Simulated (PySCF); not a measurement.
# C4H14Si4: results and run times by method

C4H14Si4 (SMILES C1CC([SiH]2[SiH2][SiH2][SiH2]2)C1) has 22 atoms, and is taken here as neutral and with spin multiplicity 1. An NMR calculation at the PBE0/pcSseg-1 level (234 basis functions) took 64 s in PySCF, on 1 thread of an Arm Neoverse V1. Every run below took under five minutes.

Neighbour distances include: Si–Si 2.37 Å, Si–C 1.89 Å, C–C 1.54 to 1.55 Å, Si–H 1.50 Å. NMR calculations, computed with PySCF 2.14.0 (with in-house routines). Settings: pcSseg-1 (234 functions); density fitting. Each run used 1 thread of an Arm Neoverse V1.

| Method | Mean C shielding (ppm) | Mean H shielding (ppm) | HOMO–LUMO gap (eV) | Wall time | Notes |
| --- | --- | --- | --- | --- | --- |
| PBE0 | 158.2 | 28.20 | 6.26 | 64 s | also field gradients and fields on a grid |
| ωB97X-D | 159.6 | 28.41 | 9.70 | 65 s |  |

No cost ratio is given, since the runs differ in settings.

Each time is the wall time of a single run on a shared host, where other jobs can slow it. Results belong to these settings; their convergence is not shown here.
